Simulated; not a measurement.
# What HF and r²SCAN cost for CH2AlB

CH2AlB (SMILES [bH-]1[cH][Al+]1) has 5 atoms, and is taken here as neutral and with spin multiplicity 3, which need not be its ground state. A run at the r²SCAN-D4/def2-SVP level (56 basis functions) needed 2.2 s, on 1 thread of an Intel Xeon Platinum 8259CL (Cascade Lake). Every run below took under ten seconds.

Neighbour distances include: Al–C 1.96 Å, Al–B 2.09 Å, B–C 1.44 Å, C–H 1.08 Å. Single points, computed with an electronic-structure code. Settings: unrestricted. Each run used 1 thread of an Intel Xeon Platinum 8259CL (Cascade Lake).
- r²SCAN-D4 (def2-SVP, 56 functions; no search from other starts): 2.2 s; energy −306.26740 hartree
- HF (STO-3G, 21 functions): 0.49 s; energy −301.76466 hartree

No cost ratio is given, since the runs differ in settings.

The r²SCAN-D4/def2-SVP run was launched with `dft run input.yaml --threads 1 --pin off --max-ram 2610MiB --events-out events.jsonl --progress --plain --runs-dir runs`.

Each time is the wall time of a single run on a shared host, where other jobs can slow it. The program was a development build of December 2026, and later builds may differ in speed. Unless noted, its times include a search for a lower state from other starts. The results hold for the settings shown, and need not be converged.
